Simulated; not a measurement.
# Sn2H6OF at 2 levels of theory: results, times and hardware

Sn2H6OF (SMILES [OH2+][SnH2][SnH2][F]) has 10 atoms, and is taken here with a charge of +1 and with spin multiplicity 3, which need not be its ground state. A run at the PBE0/def2-TZVPD level (246 basis functions) needed 31 s, on 2 threads of an Intel Xeon Platinum 8259CL (Cascade Lake).

Neighbour distances include: Sn–Sn 2.82 Å, Sn–F 2.01 Å, Sn–O 2.18 Å, Sn–H 1.70 Å. Single point, run with an electronic-structure code. Settings: def2-TZVPD (246 functions); unrestricted; core potential. PBE0 took 31 s on 2 threads of an Intel Xeon Platinum 8259CL (Cascade Lake). Result: energy −606.81131 hartree.

Another geometry was used too. Neighbour distances include: Sn–Sn 2.90 Å, Sn–F 1.96 Å, Sn–O 2.38 Å, Sn–H 1.73 to 1.75 Å. Single point, computed with an electronic-structure code. Settings: def2-SVP (110 functions); unrestricted; no search from other starts; core potential. r²SCAN-D4 took 4.5 s on 2 threads of an Intel Xeon Platinum 8259CL (Cascade Lake). Result: energy −606.82734 hartree.

The PBE0/def2-TZVPD run was launched with `dft run input.yaml --threads 2 --pin off --max-ram 4350MiB --events-out events.jsonl --progress --plain --runs-dir runs`.

Each time is the wall time of a single run on a shared host, where other jobs can slow it. The times of the program are those of a development build of December 2026. Unless noted, its times include a search for a lower state from other starts. The results hold for the settings shown, and need not be converged.
